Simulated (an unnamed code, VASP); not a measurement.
# The cost of calculations on NaF

The system is a crystal of composition NaF. A run at the G₀W₀+BSE@PBE level (2 atoms, 8×8×8 k mesh) took 23 min in VASP, with 4 MPI ranks on an Intel Xeon Platinum 8259CL (Cascade Lake).

Cell: 2 atoms, space group Fm-3m, edges of 3.281 Å, angles of 60°, 12.49 Å³ per atom. Single points, computed with VASP 6.6.1. Settings: no spin polarisation.

| Method | Basis | k mesh | Gap (eV) | Lowest direct exciton (eV) | Pressure (GPa) | Correlation energy (eV/atom) | Wall time | Hardware | Notes |
| --- | --- | --- | --- | --- | --- | --- | --- | --- | --- |
| PBE | PAW (F, Na_pv), 520 eV | 6×6×6 | 6.28 | – | 1.8 | – | 3.9 s | 1 MPI rank, AMD EPYC 7R13 (Zen 3) |  |
| RPBE | PAW (F, Na_pv), 520 eV | 6×6×6 | 6.60 | – | 5.4 | – | 4.2 s | 1 MPI rank, AMD EPYC 7R13 (Zen 3) |  |
| r²SCAN | PAW (F, Na_pv), 520 eV | 6×6×6 | 7.15 | – | −2.0 | – | 18 s | 1 MPI rank, AMD EPYC 7R13 (Zen 3) |  |
| B3LYP | PAW (F, Na_pv), 520 eV | 6×6×6 | 8.66 | – | 0.2 | – | 7.8 min | 1 MPI rank, Intel Xeon | also fields on a grid |
| HSE06 | PAW (F, Na_pv), 520 eV | 6×6×6 | 8.43 | – | 0.0 | – | 10 min | 1 MPI rank, Intel Xeon Platinum 8488C (Sapphire Rapids) |  |
| HSE06 | PAW (F, Na_pv), 520 eV | 7×7×7 | 8.43 | – | 0.0 | – | 22 min | 1 MPI rank, AMD EPYC (Zen 5) |  |
| PBE0 | PAW (F, Na_pv), 520 eV | 6×6×6 | 9.20 | – | 0.0 | – | 7.5 min | 1 MPI rank, AMD EPYC 9R45 (Zen 5) |  |
| RPA@PBE | PAW (F_GW, Na_sv_GW), 550 eV | 2×2×2 | – | – | – | −9.738 | 22 s | 4 MPI ranks, AMD EPYC 7R13 (Zen 3) | response to 367 eV, extrapolated; PRECFOCK = Fast |
| G₀W₀@LDA | PAW (F_GW, Na_sv_GW), 500 eV | 6×6×6 | 10.52 | – | – | – | 2.1 min | 4 MPI ranks, Intel Xeon Platinum 8488C (Sapphire Rapids) | 168 bands; screening to 200 eV; PRECFOCK = Fast |
| G₀W₀@PBE | PAW (F_GW, Na_sv_GW), 500 eV | 6×6×6 | 10.58 | – | – | – | 13 min | 1 MPI rank, AMD EPYC (Zen 5) | 193 bands; screening to 200 eV; PRECFOCK = Fast |
| evGW₀@PBE | PAW (F_GW, Na_sv_GW), 500 eV | 6×6×6 | 11.37 | – | – | – | 8.0 min | 4 MPI ranks, Intel Xeon Platinum 8488C (Sapphire Rapids) | 168 bands; screening to 200 eV; 4 iterations; PRECFOCK = Fast |
| G₀W₀+BSE@PBE | PAW (F_GW, Na_sv_GW), 490 eV | 8×8×8 | 10.49 | 8.75 | – | – | 23 min | 4 MPI ranks, Intel Xeon Platinum 8259CL (Cascade Lake) | 108 bands; screening to 160 eV; BSE over 6 filled and 8 empty bands; PRECFOCK = Fast in GW |

With matching settings and hardware, r²SCAN took about 4.6 times as long as PBE. No ratio to PBE is drawn for the other higher levels, since the runs differ in hardware or settings. The gap is 2.38 eV wider with B3LYP than with PBE. The 10.52 eV of G₀W₀@LDA is a quasiparticle gap; its starting point has 5.95 eV. The exciton of G₀W₀+BSE@PBE is to be compared with that run's direct quasiparticle gap of 10.49 eV. The times of r²SCAN, B3LYP, HSE06 (6×6×6 mesh), HSE06 (7×7×7 mesh) and PBE0 include a first step with PBE, which took 3.6 s, 3.0 s, 3.2 s, 4.8 s and 2.9 s. Of the 23 min for G₀W₀+BSE@PBE, the GW step itself took 8.4 min and the BSE step took 14 min.

Another cell: 2 atoms, space group Fm-3m, edges of 3.249 Å, angles of 60°, 12.12 Å³ per atom. Single points, run with the unnamed code. Settings: no spin polarisation.

| Method | Basis | k mesh | Gap (eV) | Pressure (GPa) | Correlation energy (eV/atom) | Hardware | Notes |
| --- | --- | --- | --- | --- | --- | --- | --- |
| PBE | PAW, 420 eV | 6×6×6 | 6.46 | 3.6 | – | 4 threads, Arm Neoverse V1 | also forces and stress |
| r²SCAN | PAW, 500 eV | 8×8×8 | 7.28 | 0.0 | – | 2 threads, Intel Xeon at 2.5 GHz (Skylake/Cascade Lake) | also forces and stress |
| HF | PAW, 420 eV | 6×6×6 | 18.58 | 0.9 | – | 1 × NVIDIA H100 + 2 threads, AMD EPYC 7R13 (Zen 3) | also forces, stress and bands on a path |
| HSE06 | PAW, 420 eV | 6×6×6 | 8.63 | 1.5 | – | 1 × NVIDIA H100 + 2 threads, AMD EPYC 7R13 (Zen 3) | also forces, stress and bands on a path |
| RPA@PBE | norm-conserving potentials, 1320 eV | 6×6×6 | – | – | −12.079 | 1 × NVIDIA H100 + 2 threads, AMD EPYC 7R13 (Zen 3) | response to 480 eV, extrapolated |
| G₀W₀@PBE | PAW, 420 eV | 6×6×6 | 10.86 | – | – | 1 × NVIDIA H100 + 4 threads, AMD EPYC 7R13 (Zen 3) | 330 empty bands; screening to 300 eV; contour deformation |

No ratio to PBE is drawn for the higher levels, since the runs differ in hardware and settings. The gap is 2.17 eV wider with HSE06 than with PBE. The 10.86 eV of G₀W₀@PBE is a quasiparticle gap; its starting point has 6.46 eV.

Starting cell: 2 atoms, space group Fm-3m, edges of 3.281 Å, angles of 60°, 12.49 Å³ per atom. Relaxations of cell and atoms, computed with VASP 6.6.1. Settings: no spin polarisation. Hardware for each run: 1 MPI rank on an Intel Xeon 6975P-C (Granite Rapids).

| Method | Basis | k mesh | Relaxed volume (Å³/atom) | Gap (eV) | Wall time |
| --- | --- | --- | --- | --- | --- |
| PBE | PAW (F, Na_pv), 600 eV | 10×10×10 | 12.95 | 6.09 | 19 s |
| r²SCAN | PAW (F, Na_pv), 600 eV | 10×10×10 | 11.95 | 7.41 | 2.5 min |
| HSE06-D4 | PAW (F_s, Na_pv), 480 eV | 5×5×5 | 12.36 | 8.49 | 4.9 min |

No ratio to PBE is drawn for r²SCAN or HSE06-D4, because of different settings or possibly different numbers of steps. The cell relaxes to 11.95 Å³ per atom with r²SCAN, against 12.95 with PBE. The times of r²SCAN and HSE06-D4 include a first step with PBE, which took 6.0 s and 2.0 s. A busy host probably lengthened the run of HSE06-D4.

Each step of the G₀W₀+BSE@PBE run was launched with `mpirun -np 4 vasp_std > vasp.out`.

Each time is the wall time of a single run on a host shared with other jobs, which makes it rough. Gaps are read on the k mesh, which can miss the band edges. The 2×2×2 mesh is coarse, and a denser one would cost more. Results belong to these settings; their convergence is not shown here.
